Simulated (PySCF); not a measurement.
# What revPBE and TPSSh cost for ThNO

ThNO has 3 atoms, and is taken here with a charge of −1 and with spin multiplicity 1. A run at the TPSSh level (115 basis functions) finished in 9.7 s in PySCF, on 2 threads of an Intel Xeon Platinum 8259CL (Cascade Lake), building on an earlier run. Every run below took under a minute.

Neighbour distances: Th–O 1.96 Å, Th–N 1.89 Å. Single points with forces, computed with PySCF 2.14.0. Settings: Th Stuttgart RSC 1997 with ECP60, O def2-SVP, N def2-SVP (115 functions); density fitting; started from an earlier run. Each one ran with 2 threads of an Intel Xeon Platinum 8259CL (Cascade Lake).

| Method | Energy (hartree) | HOMO–LUMO gap (eV) | Wall time |
| --- | --- | --- | --- |
| revPBE | −537.59017 | 0.14 | 13 s |
| M06-L | −537.59910 | 0.43 | 14 s |
| r²SCAN | −537.58457 | 0.39 | 14 s |
| TPSSh | −537.40893 | 0.71 | 9.7 s |

No ratio to revPBE is drawn for M06-L, r²SCAN or TPSSh, because of a start from an earlier run. The highest filled level lies above zero in at least one run, where the extra charge is then held only by the finite basis.

The TPSSh run was launched with `OMP_NUM_THREADS=2 python run.py`.

Each time is the wall time of a single run on a shared host, where other jobs can slow it. Results belong to these settings; their convergence is not shown here.
